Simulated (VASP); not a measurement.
# ZnGa4O2 at 2 levels of theory: results, times and hardware

The system is a crystal of composition ZnGa4O2. A run at the r²SCAN level (7 atoms, 8×8×4 k mesh) finished in 11 min in VASP, with 1 MPI rank on an AMD EPYC (Zen 5).

Cell: 7 atoms, space group P-4m2, edges of 3.608, 3.608 and 8.775 Å, angles of 90°, 16.32 Å³ per atom. Single points with forces and stress, computed with VASP 6.6.1. Settings: plane waves to 520 eV with PAW (Ga_d, O, Zn); an 8×8×4 k mesh; no spin polarisation.

| Method | Gap (eV) | Pressure (GPa) | Largest force (eV/Å) | Wall time | Hardware |
| --- | --- | --- | --- | --- | --- |
| PBE | none | 0.3 | 0.077 | 2.4 min | 1 MPI rank, Intel Xeon 6975P-C (Granite Rapids) |
| r²SCAN | none | −3.8 | 0.308 | 11 min | 1 MPI rank, AMD EPYC (Zen 5) |

No cost ratio is given, since the runs differ in hardware. The time of r²SCAN includes a first step with PBE, which took 2.6 min.

Each step of the r²SCAN run was launched with `mpirun -np 1 vasp_std > vasp.out`.

Each time is the wall time of a single run on a shared host, where other jobs can slow it. Results belong to these settings; their convergence is not shown here.
